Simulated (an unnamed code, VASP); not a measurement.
# How long does r²SCAN take for CaTlCl3?

The system is a crystal of composition CaTlCl3. A relaxation of cell and atoms at the r²SCAN+rVV10 level (10 atoms, 6×6×4 k mesh) finished in 2.0 h in VASP, with 1 MPI rank on an Intel Xeon.

Starting cell: 10 atoms, space group P6_3/mmc, edges of 7.990, 7.990 and 5.153 Å, angles of 90°, 90° and 120°, 28.49 Å³ per atom. Relaxation of cell and atoms, run with VASP 6.6.1. Settings: plane waves to 550 eV with PAW (Ca_sv, Cl, Tl_d); a 6×6×4 k mesh; no spin polarisation. r²SCAN+rVV10 took 2.0 h with 1 MPI rank on an Intel Xeon. Result: relaxed volume 29.06 Å³/atom, gap 0.41 eV.

The time of r²SCAN+rVV10 includes a first relaxation with PBE, which took 24 min.

Starting cell: 10 atoms, space group P6_3/mmc, edges of 7.176, 7.176 and 6.393 Å, angles of 90°, 90° and 120°, 28.51 Å³ per atom. Relaxation of cell and atoms, run with the unnamed code. Settings: plane waves to 420 eV with PAW; a 6×6×6 k mesh; no spin polarisation; PBEsol. Result: relaxed volume 28.49 Å³/atom, gap 0.13 eV.

Each step of the r²SCAN+rVV10 run was launched with `mpirun -np 1 vasp_std > vasp.out`.

Each time is the wall time of a single run on a shared host, where other jobs can slow it. The unnamed code was a development build of December 2026. Gaps are read on the k mesh, which can miss the band edges. Results belong to these settings; their convergence is not shown here.
